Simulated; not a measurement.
# What BLYP and CCSD(T) cost for CH6F2Si2

CH6F2Si2 (SMILES FC(F)([SiH3])[SiH3]) has 11 atoms, and is taken here as neutral and with spin multiplicity 1. A run at the CCSD(T)/def2-TZVPP level (261 basis functions) took 3.0 min, on 4 threads of an Arm Neoverse V2.

Neighbour distances: Si–C 1.92 Å, C–F 1.38 Å, Si–H 1.48 Å. Single points, run with an electronic-structure code. Each run used 4 threads of an Arm Neoverse V2.

| Method | Basis | Energy (hartree) | Correlation energy (hartree) | HOMO–LUMO gap (eV) | Dipole (D) | Wall time | Notes |
| --- | --- | --- | --- | --- | --- | --- | --- |
| BLYP-D4 | def2-TZVPP (261 functions) | −820.44855 | – | 5.76 | – | 2.1 s |  |
| revPBE-D4 | def2-TZVPP (261 functions) | −820.29623 | – | 5.74 | – | 2.1 s |  |
| B97M-V | def2-TZVPP (261 functions) | −820.25089 | – | 6.22 | – | 8.5 s |  |
| r²SCAN-D4 | def2-TZVPP (261 functions) | −820.31629 | – | 6.32 | 1.64 | 5.0 s | also forces |
| CAM-B3LYP-D4 | def2-TZVPP (261 functions) | −820.43006 | – | 10.38 | – | 3.6 s |  |
| HSE06-D4 | def2-TZVPP (261 functions) | −819.97032 | – | 7.21 | – | 3.4 s |  |
| PBE0-D4 | def2-TZVPP (261 functions) | −819.99469 | – | 7.98 | – | 2.9 s |  |
| PBE-QIDH | def2-TZVPP (261 functions) | −819.78648 | – | – | – | 6.0 s | 13 frozen orbitals |
| MP2 | def2-QZVPP (491 functions) | −819.21835 | −0.99348 | – | – | 21 s | 13 frozen orbitals |
| RPA@PBE | def2-TZVPP (261 functions) | −819.64751 | −1.52911 | – | – | 5.5 s | 13 frozen orbitals |
| CCSD(T) | def2-TZVPP (261 functions) | −819.19334 | −0.99696 | – | – | 3.0 min | 13 frozen orbitals |

On like hardware and at like settings, PBE-QIDH/def2-TZVPP took about 2.8 times as long as BLYP-D4/def2-TZVPP, RPA@PBE/def2-TZVPP about 2.6 times and CCSD(T)/def2-TZVPP about 84 times. No ratio to BLYP-D4/def2-TZVPP is drawn for r²SCAN-D4/def2-TZVPP or MP2/def2-QZVPP, since the runs differ in settings.

The CCSD(T)/def2-TZVPP run was launched with `dft run in.yaml --threads 4 --pin off --events-out ev --progress --plain --max-ram 10444MiB`.

Times are wall-clock times, each measured once on a shared host, where other jobs can slow it. The program was a development build of December 2026, and later builds may differ in speed. Unless noted, its times include a search for a lower state from other starts. The results hold for the settings shown, and need not be converged.
